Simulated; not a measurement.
# Mo23GaS48: results and run times by method

The system is a supercell of composition Mo23GaS48 with a charge of −1 per cell. A run at the HSE06 level (72 atoms, 1×1×1 shifted k mesh) took 70 s, on one NVIDIA H100 GPU and 4 threads of an AMD EPYC 7R13 (Zen 3), building on an earlier run.

Cell: 72 atoms, edges of 10.816, 10.816 and 12.083 Å, angles of 90°, 90° and 120°, 17.00 Å³ per atom. Single points with forces, run with an electronic-structure code. Settings: spin-polarised; total moment held. Each run used one NVIDIA H100 GPU and 4 threads of an AMD EPYC 7R13 (Zen 3).

| Method | Basis | k mesh | Gap (eV) | Largest force (eV/Å) | Net moment (μB) | Wall time | Notes |
| --- | --- | --- | --- | --- | --- | --- | --- |
| PBE | PAW (an earlier set), 420 eV | 2×2×2 shifted | 0.09 | 0.150 | 2.00 | 23 s | started from an earlier run; also populations, field gradients and analysis of states |
| r²SCAN | PAW (an earlier set), 500 eV | 1×1×1 shifted | 0.24 | 0.258 | 2.00 | 8.7 s |  |
| HSE06 | PAW (an earlier set), 420 eV | 1×1×1 shifted | – | 0.619 | – | 70 s | started from an earlier run; also populations, field gradients and analysis of states |

No ratio to PBE is drawn for r²SCAN or HSE06, since the runs differ in settings. At one k point in this cell, the results of HSE06 may be off.

Each time is the wall time of a single run on a host shared with other jobs, which makes it rough. Other jobs may have used the GPU too. The times of the program are those of a development build of December 2026. With spin, its times can include a search for a lower state. Gaps lie between the cell's highest filled and lowest empty level on the k mesh. Results belong to these settings; their convergence is not shown here.
